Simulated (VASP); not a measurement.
What PBE and r²SCAN cost for Be2P2O7

The system is a periodic cell of composition Be2P2O7. A run at the r²SCAN level (22 atoms, 5×5×3 k mesh) needed 26 min in VASP, with 1 MPI rank on an AMD EPYC 9R45 (Zen 5).

Cell: 22 atoms, space group C2/c, edges of 4.983, 4.983 and 8.891 Å, angles of 103.6°, 103.6° and 96.2°, 9.34 Å³ per atom. Single points with forces, stress and field gradients, run with VASP 6.6.1. Settings: plane waves to 520 eV with PAW (Be, O, P); a 5×5×3 k mesh; no spin polarisation. Each one ran with 1 MPI rank on an AMD EPYC 9R45 (Zen 5).

Method  Gap (eV)  Pressure (GPa)  Largest force (eV/Å)  Wall time
PBE     6.05      −0.3            0.292                 7.8 min
r²SCAN  6.81      −7.3            0.811                 26 min

No cost ratio is given, since the runs differ in settings. The gap is 0.76 eV wider with r²SCAN than with PBE. The time of r²SCAN includes a first step with PBE, which took 5.9 min.

Each step of the r²SCAN run was launched with:
    mpirun -np 1 vasp_std > vasp.out

Each time is the wall time of a single run on a shared host, where other jobs can slow it. Gaps are read on the k mesh, which can miss the band edges. Results belong to these settings; their convergence is not shown here.
